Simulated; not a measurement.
What PBE and CCSDT(Q) cost for CuGe

CuGe has 2 atoms, and is taken here with a charge of +1 and with spin multiplicity 1. A run at the CCSDT(Q)/def2-SVP level (63 basis functions) took 17 s, on 1 thread of an Arm Neoverse V2. Every run below took under five minutes.

Neighbour distances: Cu–Ge 2.41 Å. Single points, run with an electronic-structure code.

Method    Basis                       Energy (hartree)  Correlation energy (hartree)  Wall time  Hardware                                            Notes
PBE       def2-SVP (63 functions)     −3716.15785       –                             14 s       1 thread, Arm Neoverse V2                           unrestricted
revPBE    def2-SVP (63 functions)     −3716.46274       –                             14 s       1 thread, Arm Neoverse V2                           unrestricted
r²SCAN    def2-SVP (63 functions)     −3716.68703       –                             37 s       1 thread, Arm Neoverse V2                           unrestricted
HF        def2-SVP (63 functions)     −3713.54851       –                             11 s       1 thread, Arm Neoverse V2                           unrestricted
B3LYP     def2-SVP (63 functions)     −3716.80932       –                             8.0 s      1 thread, Arm Neoverse V2                           unrestricted
PBE0      def2-SVP (63 functions)     −3716.20560       –                             9.5 s      1 thread, Arm Neoverse V2                           unrestricted
ωB97M-V   def2-SVP (63 functions)     −3716.51662       –                             21 s       1 thread, Arm Neoverse V2                           unrestricted
B2PLYP    def2-SVP (63 functions)     −3715.96410       –                             13 s       1 thread, Arm Neoverse V2                           23 frozen orbitals; unrestricted
MP2       def2-SVP (63 functions)     −3713.88534       −0.34878                      1.4 s      1 thread, Arm Neoverse V2                           23 frozen orbitals; unrestricted; no search from other starts
RPA@PBE   def2-SVP (63 functions)     −3713.98486       −0.51968                      19 s       1 thread, Arm Neoverse V2                           23 frozen orbitals; unrestricted
CCSD(T)   def2-SVP (63 functions)     −3713.88531       −0.33679                      87 s       1 thread, Arm Neoverse V2                           23 frozen orbitals; unrestricted
CCSD(T)   def2-TZVPP (112 functions)  −3714.55967       −0.52978                      2.8 s      1 × NVIDIA H100 + 2 threads, AMD EPYC 7R13 (Zen 3)  23 frozen orbitals
CCSDT(Q)  def2-SVP (63 functions)     −3713.88474       −0.34818                      17 s       1 thread, Arm Neoverse V2                           23 frozen orbitals

No ratio to PBE/def2-SVP is drawn for the higher levels, because of different hardware or settings or searches for a lower state. ⟨S²⟩ of the unrestricted determinant reaches 0.77, against 0.00 for a pure spin state. The T1 diagnostic reaches 0.099, so coupled cluster is less dependable here than usual.

The CCSDT(Q)/def2-SVP run was launched with:
    dft run in.yaml --threads 1 --pin off --events-out ev --progress --plain --max-ram 2393MiB

Times are wall-clock times, each measured once on a shared host, where other jobs can slow it. Other jobs may have used the GPU too. The times of the program are those of a development build of December 2026. Unless noted, its times include a search for a lower state from other starts. The results hold for the settings shown, and need not be converged.
